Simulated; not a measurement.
# How long does HSE06 take for LiB18N18?

The system is a supercell of composition LiB18N18 with a charge of +1 per cell. A run at the HSE06 level (37 atoms, 1×1×1 shifted k mesh) needed 12 s, on 8 threads of an Arm Neoverse V2. Every run below took under a minute.

Cell: 37 atoms, edges of 7.465, 7.465 and 6.495 Å, angles of 90°, 90° and 120°, 8.47 Å³ per atom. Single points with forces, computed with an electronic-structure code. Settings: no spin polarisation. Each run used 8 threads of an Arm Neoverse V2.

| Method | Basis | k mesh | Gap (eV) | Largest force (eV/Å) | Wall time |
| --- | --- | --- | --- | --- | --- |
| LDA | PAW (an earlier set), 420 eV | 1×1×1 shifted | 4.56 | 0.037 | 1.2 s |
| PBE | PAW (an earlier set), 420 eV | 2×2×2 shifted | 4.56 | 0.237 | 2.9 s |
| r²SCAN | PAW (an earlier set), 500 eV | 1×1×1 shifted | 5.31 | 0.054 | 2.4 s |
| HSE06 | PAW (an earlier set), 420 eV | 1×1×1 shifted | 6.14 | 0.069 | 12 s |

At the same numerical settings on the same kind of machine, HSE06 took about 9.8 times as long as LDA. No ratio to LDA is drawn for r²SCAN, since the runs differ in settings. The gap is 1.58 eV wider with HSE06 than with LDA.

The HSE06 run was launched with `dft run input.yaml --threads 8 --pin off --max-ram 18841MiB --backend cpu --events-out ev --progress --plain --runs-dir out`.

Each time is the wall time of a single run on a shared host, where other jobs can slow it. The program was a development build of December 2026, and later builds may differ in speed. Gaps lie between the cell's highest filled and lowest empty level on the k mesh. The 1×1×1 mesh is coarse, and a denser one would cost more. The results hold for the settings shown, and need not be converged.
